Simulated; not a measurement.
# The cost of calculations on SnPHO

SnPHO (SMILES O[P]=[Sn]) has 4 atoms, and is taken here as neutral and with spin multiplicity 1. A run at the CCSD(T)/def2-TZVPP level (137 basis functions) needed 1.9 min, on 1 thread of an AMD EPYC (Zen 3).

Neighbour distances: Sn–P 2.39 Å, P–O 1.67 Å, O–H 0.95 Å. Single points, run with an electronic-structure code. Each run used 1 thread of an AMD EPYC (Zen 3).
- r²SCAN-D4 (def2-SVP, 63 functions; no search from other starts; core potential): 4.8 s; energy −631.29787 hartree
- HF (STO-3G, 42 functions): 3.6 s; energy −6374.51576 hartree

No ratio is drawn from the two times, since the runs differ in settings. A busy host probably lengthened the runs of r²SCAN-D4/def2-SVP and HF/STO-3G.

Another geometry was used too. Neighbour distances: Sn–P 2.41 Å, P–O 1.68 Å, O–H 0.97 Å. Single point, run with an electronic-structure code. Settings: def2-TZVPP (137 functions); core potential. CCSD(T) (10 frozen orbitals) took 1.9 min on 1 thread of an AMD EPYC (Zen 3). Result: energy −630.27681 hartree, correlation energy −0.72396 hartree.

The CCSD(T)/def2-TZVPP run was launched with `dft run input.yaml --threads 1 --pin off --max-ram 2610MiB --events-out events.jsonl --progress --plain --runs-dir runs`.

Each time is the wall time of a single run on a host shared with other jobs, which makes it rough. The program was a development build of December 2026, and later builds may differ in speed. Unless noted, its times include a search for a lower state from other starts. The results hold for the settings shown, and need not be converged.
